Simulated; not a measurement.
The cost of calculations on CH3NSi

CH3NSi has 6 atoms, and is taken here with a charge of −1 and with spin multiplicity 2. A run at the r²SCAN-D4/def2-SVPD level (88 basis functions) finished in 2.1 s, on 2 threads of an Intel Xeon Platinum 8259CL (Cascade Lake). Every run below took under ten seconds.

Neighbour distances: Si–C 1.78 Å, C–N 1.20 Å, Si–H 1.49 Å, N–H 1.08 Å. No bond of normal length joins CH2NSi and H, which come within 1.41 Å. Single points, run with an electronic-structure code. Settings: unrestricted. Each run used 2 threads of an Intel Xeon Platinum 8259CL (Cascade Lake).

Method     Basis                     Energy (hartree)  Wall time  Notes
r²SCAN-D4  def2-SVPD (88 functions)  −383.80615        2.1 s      no search from other starts
HF         STO-3G (22 functions)     −378.07780        0.22 s

No cost ratio is given, since the runs differ in settings. ⟨S²⟩ of the unrestricted determinant reaches 1.22, against 0.75 for a pure spin state.

The r²SCAN-D4/def2-SVPD run was launched with:
    dft run input.yaml --threads 2 --pin off --max-ram 4350MiB --events-out events.jsonl --progress --plain --runs-dir runs

Times are wall-clock times, each measured once on a shared host, where other jobs can slow it. The program was a development build of December 2026, and later builds may differ in speed. Unless noted, its times include a search for a lower state from other starts. Results belong to these settings; their convergence is not shown here.
